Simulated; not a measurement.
# Timings for Zn2Si3N3: PBE and r²SCAN

The system is a crystal of composition Zn2Si3N3. A run at the r²SCAN level (8 atoms, 10×10×4 k mesh) took 2.0 min, on 1 thread of an AMD EPYC 7571. Every run below took under five minutes.

Cell: 8 atoms, space group P-4m2, edges of 3.023, 3.023 and 10.628 Å, angles of 90°, 12.14 Å³ per atom. Single points with forces and stress, run with an electronic-structure code. Settings: a 10×10×4 k mesh; no spin polarisation. Each one ran with 1 thread of an AMD EPYC 7571.

| Method | Basis | Gap (eV) | Pressure (GPa) | Largest force (eV/Å) | Wall time | Notes |
| --- | --- | --- | --- | --- | --- | --- |
| PBE | PAW, 420 eV | none | 0.0 | 0.002 | 2.7 min | also DOS, populations and fields on a grid |
| r²SCAN | PAW, 500 eV | none | −4.1 | 0.275 | 2.0 min |  |

No ratio is drawn from the two times, since the runs differ in settings.

The r²SCAN run was launched with `dft run input.yaml --threads 1 --pin off --max-ram 2560MiB --backend cpu --events-out ev --progress --plain --runs-dir out`.

Times are wall-clock times, each measured once on a shared host, where other jobs can slow it. The program was a development build of December 2026, and later builds may differ in speed. The results hold for the settings shown, and need not be converged.
